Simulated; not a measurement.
# How long does PBE0 take for Ga10As10H28?

Ga10As10H28 has 48 atoms, and is taken here as neutral and with spin multiplicity 3, which need not be its ground state. A run at the PBE0-D4/def2-TZVP level (1128 basis functions) took 42 s, on one NVIDIA H100 GPU and 11 threads of an AMD EPYC 7R13 (Zen 3).

Neighbour distances: Ga–As 2.43 to 2.52 Å, As–H 1.51 Å, Ga–H 1.56 to 1.57 Å. Single points, computed with an electronic-structure code. Settings: def2-TZVP (1128 functions); unrestricted; no search from other starts; density fitting. Hardware for each run: one NVIDIA H100 GPU and 11 threads of an AMD EPYC 7R13 (Zen 3).

| Method | Energy (hartree) | Wall time | Notes |
| --- | --- | --- | --- |
| PBE-D4 | −41618.28527 | 18 s | started from an earlier run |
| PBE0-D4 | −41619.35122 | 42 s |  |

No ratio is drawn from the two times, since the runs differ in settings.

The PBE0-D4 run was launched with `dft run in.yaml --threads 11 --pin off --events-out ev --progress --plain --max-ram 110592MiB --backend cuda --devices 0, --max-vram 75GiB`.

Each time is the wall time of a single run on a shared host, where other jobs can slow it. The program was a development build of December 2026, and later builds may differ in speed. Results belong to these settings; their convergence is not shown here.
